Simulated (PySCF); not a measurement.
# What ωB97X-D and PBE0 cost for C3H6Cl2GeO

C3H6Cl2GeO (SMILES C[C](=O)[GeH2][CH](Cl)Cl) has 13 atoms, and is taken here as neutral and with spin multiplicity 1. A TDDFT calculation at the PBE0/def2-SVPD level (223 basis functions) finished in 55 s in PySCF, on 1 thread of an Intel Xeon Platinum 8259CL (Cascade Lake).

Neighbour distances include: Ge–C 1.98 to 2.01 Å, C–Cl 1.78 to 1.79 Å, C–O 1.21 Å, C–C 1.50 Å. TDDFT calculation with polarisability, run with PySCF 2.14.0 (with in-house routines). Settings: def2-SVPD (223 functions); density fitting; continuum solvent, benzene. ωB97X-D (6 singlets) took 94 s on 1 thread of an Arm Neoverse N1. Result: lowest singlet excitation 3.66 eV, HOMO–LUMO gap 9.33 eV.

Another geometry was used too. Neighbour distances include: Ge–C 2.00 to 2.04 Å, C–Cl 1.77 Å, C–O 1.20 Å, C–C 1.49 Å. TDDFT calculation with polarisability and fields on a grid, run with PySCF 2.14.0 (with in-house routines). Settings: def2-SVPD (223 functions); density fitting. PBE0 (6 singlets and 2 triplets) took 55 s on 1 thread of an Intel Xeon Platinum 8259CL (Cascade Lake). Result: lowest singlet excitation 3.62 eV, HOMO–LUMO gap 5.60 eV.

Each time is the wall time of a single run on a shared host, where other jobs can slow it. Results belong to these settings; their convergence is not shown here.
